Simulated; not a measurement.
# The cost of calculations on C3H5K

C3H5K has 9 atoms, and is taken here as neutral and with spin multiplicity 1. A run at the r²SCAN-D4/def2-SVP level (91 basis functions) took 1.7 s, on 2 threads of an Arm Neoverse V2. Every run below took under ten seconds.

Neighbour distances: K–C 2.76 to 3.34 Å, C–C 1.34 to 1.42 Å, C–H 1.08 to 1.09 Å. Single points, computed with an electronic-structure code. Each run used 2 threads of an Arm Neoverse V2.

| Method | Basis | Energy (hartree) | Wall time | Notes |
| --- | --- | --- | --- | --- |
| r²SCAN-D4 | def2-SVP (91 functions) | −716.92123 | 1.7 s | no search from other starts |
| HF | STO-3G (33 functions) | −708.10754 | 0.12 s |  |

No cost ratio is given, since the runs differ in settings.

The r²SCAN-D4/def2-SVP run was launched with `dft run input.yaml --threads 2 --pin off --max-ram 4350MiB --events-out events.jsonl --progress --plain --runs-dir runs`.

Each time is the wall time of a single run on a host shared with other jobs, which makes it rough. The program was a development build of December 2026, and later builds may differ in speed. Unless noted, its times include a search for a lower state from other starts. The results hold for the settings shown, and need not be converged.
